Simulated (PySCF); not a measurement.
# The cost of calculations on C5H7F

C5H7F (SMILES C=CC=CCF) has 13 atoms, and is taken here as neutral and with spin multiplicity 1. An NMR calculation at the PBE0/pcSseg-1 level (137 basis functions) took 35 s in PySCF, on 1 thread of an Intel Xeon at 2.5 GHz.

Neighbour distances: C–F 1.37 Å, C–C 1.34 to 1.50 Å, C–H 1.09 to 1.11 Å. TDDFT calculation with polarisability, computed with PySCF 2.14.0 (with in-house routines). Settings: def2-SVPD (179 functions); density fitting; continuum solvent, benzene. CAM-B3LYP (6 singlets) took 53 s on 1 thread of an Intel Xeon at 2.5 GHz. Result: lowest singlet excitation 5.35 eV, HOMO–LUMO gap 7.98 eV.

The geometry is the same as above. NMR calculation with field gradients, computed with PySCF 2.14.0 (with in-house routines). Settings: pcSseg-1 (137 functions); density fitting; continuum solvent, benzene. PBE0 took 35 s on 1 thread of an Intel Xeon at 2.5 GHz. Result: mean C shielding 59.6 ppm, mean H shielding 25.49 ppm, HOMO–LUMO gap 5.69 eV.

Times are wall-clock times, each measured once on a shared host, where other jobs can slow it. Results belong to these settings; their convergence is not shown here.
